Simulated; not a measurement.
# The cost of calculations on CuGe54

The system is a supercell of composition CuGe54. A run at the HSE06 level (55 atoms, 1×1×1 shifted k mesh) needed 55 s, on one NVIDIA H100 GPU and 2 threads of an AMD EPYC 7R13 (Zen 3). Every run below took under a minute.

Cell: 55 atoms, edges of 12.032 Å, angles of 60°, 22.40 Å³ per atom. Single points with forces, computed with an electronic-structure code. Settings: spin-polarised; total moment held. Hardware for each run: one NVIDIA H100 GPU and 2 threads of an AMD EPYC 7R13 (Zen 3).

| Method | Basis | k mesh | Gap (eV) | Largest force (eV/Å) | Net moment (μB) | Wall time |
| --- | --- | --- | --- | --- | --- | --- |
| PBE | PAW (an earlier set), 420 eV | 2×2×2 shifted | none | 0.159 | 1.00 | 4.6 s |
| r²SCAN | PAW (an earlier set), 500 eV | 1×1×1 shifted | 0.12 | 0.107 | 1.00 | 4.6 s |
| HSE06 | PAW (an earlier set), 420 eV | 1×1×1 shifted | – | 0.073 | – | 55 s |

No ratio to PBE is drawn for r²SCAN or HSE06, since the runs differ in settings. At one k point in this cell, the results of HSE06 may be off.

Times are wall-clock times, each measured once on a shared host, where other jobs can slow it. Other jobs may have used the GPU too. The program was a development build of December 2026, and later builds may differ in speed. With spin, its times can include a search for a lower state. Gaps lie between the cell's highest filled and lowest empty level on the k mesh. Results belong to these settings; their convergence is not shown here.
